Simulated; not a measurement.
# The cost of calculations on CH2F2OSi

CH2F2OSi (SMILES F[CH]O[SiH+]F) has 7 atoms, and is taken here with a charge of +1 and with spin multiplicity 2. A run at the r²SCAN-D4/def2-SVP level (84 basis functions) needed 1.2 s, on 2 threads of an Intel Xeon 6975P-C (Granite Rapids). Every run below took under ten seconds.

Neighbour distances include: Si–F 1.57 Å, Si–O 1.59 Å, C–F 1.31 Å, C–O 1.30 Å. Single points, computed with an electronic-structure code. Settings: unrestricted. Hardware for each run: 2 threads of an Intel Xeon 6975P-C (Granite Rapids).
- r²SCAN-D4 (def2-SVP, 84 functions; no search from other starts): 1.2 s; energy −602.90286 hartree
- HF (STO-3G, 31 functions): 0.14 s; energy −593.85063 hartree

No ratio is drawn from the two times, since the runs differ in settings.

The r²SCAN-D4/def2-SVP run was launched with `dft run input.yaml --threads 2 --pin off --max-ram 4350MiB --events-out events.jsonl --progress --plain --runs-dir runs`.

Times are wall-clock times, each measured once on a shared host, where other jobs can slow it. The times of the program are those of a development build of December 2026. Unless noted, its times include a search for a lower state from other starts. The results hold for the settings shown, and need not be converged.
